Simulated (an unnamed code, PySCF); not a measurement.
# C4H4ClFO2 at 4 levels of theory: results, times and hardware

C4H4ClFO2 (SMILES O=C1COC1(F)CCl) has 12 atoms, and is taken here as neutral and with spin multiplicity 1. An NMR calculation at the B3LYP/pcSseg-1 level (163 basis functions) needed 19 s in PySCF, on 1 thread of an Arm Neoverse V1.

Neighbour distances include: C–Cl 1.77 Å, C–F 1.38 Å, C–O 1.19 to 1.44 Å, C–C 1.51 to 1.55 Å. NMR calculations, computed with PySCF 2.14.0 (with in-house routines). Settings: density fitting. Hardware for each run: 1 thread of an Arm Neoverse V1.

| Method | Basis | Mean C shielding (ppm) | Mean H shielding (ppm) | HOMO–LUMO gap (eV) | Wall time | Notes |
| --- | --- | --- | --- | --- | --- | --- |
| revPBE | def2-SVPD (208 functions) | 77.6 | 27.17 | 3.67 | 37 s |  |
| B3LYP | pcSseg-1 (163 functions) | 60.6 | 27.14 | 5.92 | 19 s | also field gradients |
| PBE0 | pcSseg-1 (163 functions) | 67.3 | 27.02 | 6.39 | 16 s |  |

No ratio to revPBE/def2-SVPD is drawn for B3LYP/pcSseg-1 or PBE0/pcSseg-1, since the runs differ in settings.

Neighbour distances include: C–Cl 1.77 Å, C–F 1.38 Å, C–O 1.19 to 1.44 Å, C–C 1.51 to 1.55 Å. Single point, run with the unnamed code. Settings: def2-SVP (136 functions); no search from other starts. r²SCAN-D4 result: energy −864.59472 hartree.

The r²SCAN-D4/def2-SVP run was launched with `dft run input.yaml --threads 4 --pin off --max-ram 7830MiB --events-out events.jsonl --progress --plain --runs-dir runs`.

Times are wall-clock times, each measured once on a shared host, where other jobs can slow it. Results belong to these settings; their convergence is not shown here.
